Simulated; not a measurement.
# The cost of calculations on CH2BF

CH2BF (SMILES B[C]F) has 5 atoms, and is taken here as neutral and with spin multiplicity 1. A run at the full CI/STO-3G level (17 basis functions) needed 65 s, on 1 thread of an AMD EPYC 7R43 (Zen 3). Every run below took under five minutes.

Neighbour distances: C–F 1.31 Å, B–C 1.47 Å, B–H 1.17 to 1.18 Å. Single points, run with an electronic-structure code. Settings: STO-3G (17 functions). Hardware for each run: 1 thread of an AMD EPYC 7R43 (Zen 3).

| Method | Energy (hartree) | Correlation energy (hartree) | Wall time | Notes |
| --- | --- | --- | --- | --- |
| PBE | −161.42395 | – | 0.97 s |  |
| SVWN5 | −160.30381 | – | 0.63 s |  |
| r²SCAN | −161.54354 | – | 1.7 s |  |
| HF | −160.79565 | – | 0.14 s |  |
| HSE06 | −161.43519 | – | 0.93 s |  |
| PBE0 | −161.44259 | – | 0.89 s |  |
| ωB97M-V | −161.59767 | – | 9.6 s |  |
| B2PLYP | −161.38365 | – | 1.0 s | 3 frozen orbitals |
| MP2 | −160.91462 | −0.11896 | 0.18 s | 3 frozen orbitals |
| CCSD(T) | −160.96191 | −0.16626 | 0.20 s | 3 frozen orbitals |
| CCSDT | −160.96337 | −0.16772 | 0.62 s | 3 frozen orbitals |
| CCSDT(Q) | −160.96393 | −0.16828 | 0.66 s | 3 frozen orbitals |
| CCSDTQ | −160.96369 | −0.16803 | 14 s | 3 frozen orbitals |
| full CI | −160.96367 | – | 65 s | 3 frozen orbitals |

No ratio to PBE is drawn for the higher levels, because of different settings, searches for a lower state or a very short run. CCSDTQ lies 1.78 millihartree below CCSD(T).

The full CI run was launched with `dft run input.yaml --threads 1 --pin off --max-ram 2610MiB --events-out events.jsonl --progress --plain --runs-dir runs`.

Each time is the wall time of a single run on a host shared with other jobs, which makes it rough. The times of the program are those of a development build of December 2026. Unless noted, its times include a search for a lower state from other starts. Results belong to these settings; their convergence is not shown here.
